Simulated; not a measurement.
# Timings for Cd2S2: PBE, RPA@PBE and more

Cd2S2 has 4 atoms, and is taken here as neutral and with spin multiplicity 5, which need not be its ground state. A run at the RPA@PBE/def2-TZVP level (154 basis functions) finished in 9.5 s, on 2 threads of an Arm Neoverse V1, building on an earlier run. Every run below took under a minute.

Neighbour distances: Cd–S 2.60 Å. Single points, computed with an electronic-structure code. Settings: def2-TZVP (154 functions); unrestricted; no search from other starts; core potential; started from an earlier run. Each run used 2 threads of an Arm Neoverse V1.

| Method | Energy (hartree) | Correlation energy (hartree) | Wall time | Notes |
| --- | --- | --- | --- | --- |
| LDA | −1128.58339 | – | 2.3 s |  |
| PBE-D4 | −1131.57860 | – | 4.8 s |  |
| r²SCAN-D4 | −1131.96768 | – | 16 s |  |
| HF | −1128.81881 | – | 6.5 s |  |
| B3LYP-D4 | −1132.05425 | – | 9.0 s |  |
| HSE06-D4 | −1131.59413 | – | 21 s |  |
| PBE0-D4 | −1131.60971 | – | 20 s |  |
| B2PLYP | −1131.34324 | – | 19 s | 10 frozen orbitals |
| RPA@PBE | −1130.55601 | −1.84718 | 9.5 s | 10 frozen orbitals |

No ratio to PBE-D4 is drawn for the higher levels, because of a start from an earlier run.

The RPA@PBE run was launched with `dft run in.yaml --threads 2 --pin off --events-out ev --progress --plain --max-ram 4352MiB`.

Each time is the wall time of a single run on a host shared with other jobs, which makes it rough. The program was a development build of December 2026, and later builds may differ in speed. The results hold for the settings shown, and need not be converged.
